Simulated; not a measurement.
# BNOCl2 at 2 levels of theory: results, times and hardware

BNOCl2 has 5 atoms, and is taken here as neutral and with spin multiplicity 1. A run at the r²SCAN-D4/def2-SVP level (78 basis functions) finished in 8.2 s, on 1 thread of an Intel Xeon at 2.5 GHz (Skylake/Cascade Lake). Every run below took under ten seconds.

Neighbour distances: N–Cl 2.08 Å, B–Cl 1.69 to 1.73 Å, N–O 1.17 Å. Single points, computed with an electronic-structure code. Each one ran with 1 thread of an Intel Xeon at 2.5 GHz (Skylake/Cascade Lake).
- r²SCAN-D4 (def2-SVP, 78 functions; no search from other starts): 8.2 s; energy −1074.53338 hartree, HOMO–LUMO gap 0.69 eV
- HF (STO-3G, 33 functions): 2.2 s; energy −1060.83492 hartree

No ratio is drawn from the two times, since the runs differ in settings. A busy host probably lengthened the runs of r²SCAN-D4/def2-SVP and HF/STO-3G.

The r²SCAN-D4/def2-SVP run was launched with `dft run input.yaml --threads 1 --pin off --max-ram 2610MiB --events-out events.jsonl --progress --plain --runs-dir runs`.

Times are wall-clock times, each measured once on a host shared with other jobs, which makes it rough. The times of the program are those of a development build of December 2026. Unless noted, its times include a search for a lower state from other starts. Results belong to these settings; their convergence is not shown here.
